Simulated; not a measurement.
# The cost of calculations on Cu2Te3

Cu2Te3 has 5 atoms, and is taken here with a charge of −1 and with spin multiplicity 2. A run at the MP2/def2-TZVPD level (273 basis functions) took 31 s, on 4 threads of an Intel Xeon Platinum 8488C (Sapphire Rapids), building on an earlier run. Every run below took under a minute.

Neighbour distances: Te–Te 2.80 Å, Cu–Te 2.51 Å, Cu–Cu 2.38 Å. Single points, run with an electronic-structure code. Settings: def2-TZVPD (273 functions); unrestricted; no search from other starts; core potential; started from an earlier run. Hardware for each run: 4 threads of an Intel Xeon Platinum 8488C (Sapphire Rapids).

| Method | Energy (hartree) | Correlation energy (hartree) | Wall time | Notes |
| --- | --- | --- | --- | --- |
| PBE-D4 | −4084.87613 | – | 11 s | also forces |
| revPBE-D4 | −4085.31723 | – | 11 s |  |
| r²SCAN-D4 | −4085.64902 | – | 18 s |  |
| PBE0-D4 | −4084.90419 | – | 23 s |  |
| MP2 | −4081.31926 | −2.25866 | 31 s | 30 frozen orbitals |

No ratio to PBE-D4 is drawn for r²SCAN-D4, PBE0-D4 or MP2, since the runs differ in settings.

The MP2 run was launched with `dft run in.yaml --threads 4 --pin off --events-out ev --progress --plain --max-ram 4787MiB`.

Each time is the wall time of a single run on a shared host, where other jobs can slow it. The program was a development build of December 2026, and later builds may differ in speed. Results belong to these settings; their convergence is not shown here.
